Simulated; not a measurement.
# How long does HSE06 take for Zn12HSe12?

The system is a supercell of composition Zn12HSe12 with a charge of +1 per cell. A run at the HSE06 level (25 atoms, 1×1×1 shifted k mesh) took 22 s, on one NVIDIA H100 GPU and 4 threads of an AMD EPYC 7R13 (Zen 3). Every run below took under a minute.

Cell: 25 atoms, edges of 7.967, 7.967 and 11.950 Å, angles of 60°, 21.45 Å³ per atom. Single points with forces, populations and analysis of states, computed with an electronic-structure code. Settings: a 1×1×1 shifted k mesh; no spin polarisation; symmetry off.

| Method | Basis | Gap (eV) | Largest force (eV/Å) | Wall time | Hardware |
| --- | --- | --- | --- | --- | --- |
| r²SCAN | PAW, 500 eV | 2.87 | 0.463 | 25 s | 4 threads, AMD EPYC 7R13 (Zen 3) |
| HSE06 | PAW, 420 eV | – | 0.568 | 22 s | 1 × NVIDIA H100 + 4 threads, AMD EPYC 7R13 (Zen 3) |

No ratio is drawn from the two times, since the runs differ in hardware and settings. At one k point in this cell, the results of HSE06 may be off.

The HSE06 run was launched with `dft run in.yaml --threads 4 --pin off --max-ram 61750MiB --runs-dir r --events-out ev --progress --plain --backend cuda --devices 0, --max-vram 37GiB`.

Times are wall-clock times, each measured once on a shared host, where other jobs can slow it. Other jobs may have used the GPU too. The program was a development build of December 2026, and later builds may differ in speed. Gaps lie between the cell's highest filled and lowest empty level on the k mesh. The 1×1×1 mesh is coarse, and a denser one would cost more. The results hold for the settings shown, and need not be converged.
